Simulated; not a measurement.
# Timings for Ti6H20O22: PBE, PBE0 and more

Ti6H20O22 has 48 atoms, and is taken here with a charge of −1 and with spin multiplicity 2. A run at the PBE0-D4/def2-SVP level (594 basis functions) needed 48 s, on one NVIDIA H100 GPU and 2 threads of an AMD EPYC 7R13 (Zen 3). Every run below took under a minute.

Neighbour distances: Ti–Ti 3.33 to 3.79 Å, Ti–O 1.75 to 2.29 Å, Ti–H 2.37 Å, O–H 0.97 to 1.05 Å. Single points, run with an electronic-structure code. Settings: no search from other starts. Each run used one NVIDIA H100 GPU and 2 threads of an AMD EPYC 7R13 (Zen 3).
- PBE-D4 (def2-SVP, 594 functions; unrestricted; density fitting; started from an earlier run): 26 s; energy −6760.53972 hartree
- r²SCAN-D4 (6-31G, 400 functions; unrestricted; also forces): 18 s; energy −6763.78182 hartree
- PBE0-D4 (def2-SVP, 594 functions; unrestricted; density fitting): 48 s; energy −6760.47493 hartree
- ωB97M-V (6-31G, 400 functions; restricted open-shell): 49 s; energy −6763.75960 hartree

No ratio to PBE-D4/def2-SVP is drawn for r²SCAN-D4/6-31G, PBE0-D4/def2-SVP or ωB97M-V/6-31G, since the runs differ in settings. The highest filled level lies above zero in at least one run, where the extra charge is then held only by the finite basis.

The PBE0-D4/def2-SVP run was launched with `dft run in.yaml --threads 2 --pin off --events-out ev --progress --plain --max-ram 32768MiB --backend cuda --devices 0, --max-vram 18GiB`.

Times are wall-clock times, each measured once on a shared host, where other jobs can slow it. Other jobs may have used the GPU too. The times of the program are those of a development build of December 2026. Results belong to these settings; their convergence is not shown here.
